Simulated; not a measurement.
# CClGeMg: results and run times by method

CClGeMg (SMILES [Cl][Mg-]1[C]=[Ge+]1) has 4 atoms, and is taken here as neutral and with spin multiplicity 2. A run at the r²SCAN-D4/def2-SVP level (82 basis functions) needed 3.6 s, on 2 threads of an Intel Xeon at 2.7 GHz. Every run below took under ten seconds.

Neighbour distances: Mg–Ge 2.86 Å, Ge–C 1.77 Å, Mg–Cl 2.14 Å, Mg–C 2.08 Å. Single points, computed with an electronic-structure code. Settings: unrestricted. Each run used 2 threads of an Intel Xeon at 2.7 GHz.
- r²SCAN-D4 (def2-SVP, 82 functions; no search from other starts): 3.6 s; energy −2774.76035 hartree
- HF (STO-3G, 41 functions): 1.6 s; energy −2740.84096 hartree

No cost ratio is given, since the runs differ in settings. ⟨S²⟩ of the unrestricted determinant reaches 1.54, against 0.75 for a pure spin state.

The r²SCAN-D4/def2-SVP run was launched with `dft run input.yaml --threads 2 --pin off --max-ram 4350MiB --events-out events.jsonl --progress --plain --runs-dir runs`.

Each time is the wall time of a single run on a host shared with other jobs, which makes it rough. The program was a development build of December 2026, and later builds may differ in speed. Unless noted, its times include a search for a lower state from other starts. The results hold for the settings shown, and need not be converged.
